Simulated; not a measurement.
How long does r²SCAN take for CH3CuOSn?

CH3CuOSn has 7 atoms, and is taken here as neutral and with spin multiplicity 1. A run at the r²SCAN-D4/def2-SVP level (100 basis functions) took 2.2 s, on 2 threads of an Arm Neoverse V2. Every run below took under ten seconds.

Neighbour distances include: Sn–C 2.22 Å, Cu–O 1.77 Å, Cu–C 2.60 Å, C–O 1.16 Å. Single points, run with an electronic-structure code. Each one ran with 2 threads of an Arm Neoverse V2.

Method     Basis                     Energy (hartree)  Wall time  Notes
r²SCAN-D4  def2-SVP (100 functions)  −1969.54115       2.2 s      no search from other starts; core potential
HF         STO-3G (58 functions)     −7696.33835       5.1 s

No ratio is drawn from the two times, since the runs differ in settings.

The r²SCAN-D4/def2-SVP run was launched with:
    dft run input.yaml --threads 2 --pin off --max-ram 4350MiB --events-out events.jsonl --progress --plain --runs-dir runs

Times are wall-clock times, each measured once on a shared host, where other jobs can slow it. The times of the program are those of a development build of December 2026. Unless noted, its times include a search for a lower state from other starts. Results belong to these settings; their convergence is not shown here.
